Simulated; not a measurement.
# The cost of calculations on C2HBS

C2HBS (SMILES C#CB=S) has 5 atoms, and is taken here as neutral and with spin multiplicity 3, which need not be its ground state. A run at the PBE0/def2-TZVPD level (166 basis functions) finished in 7.8 s, on 2 threads of an Arm Neoverse V1. Every run below took under a minute.

Neighbour distances: B–S 1.61 Å, C–C 1.21 Å, B–C 1.47 Å, C–H 1.06 Å. Single point, computed with an electronic-structure code. Settings: def2-TZVPD (166 functions); unrestricted. PBE0 took 7.8 s on 2 threads of an Arm Neoverse V1. Result: energy −499.45428 hartree.

Another geometry was used too. Neighbour distances: B–S 1.61 Å, C–C 1.21 Å, B–C 1.47 Å, C–H 1.05 Å. Single point, computed with an electronic-structure code. Settings: def2-SVP (65 functions); unrestricted; no search from other starts. r²SCAN-D4 took 10 s on 2 threads of an Arm Neoverse V1. Result: energy −499.38974 hartree.

The PBE0/def2-TZVPD run was launched with `dft run input.yaml --threads 2 --pin off --max-ram 4350MiB --events-out events.jsonl --progress --plain --runs-dir runs`.

Times are wall-clock times, each measured once on a shared host, where other jobs can slow it. The program was a development build of December 2026, and later builds may differ in speed. Unless noted, its times include a search for a lower state from other starts. Results belong to these settings; their convergence is not shown here.
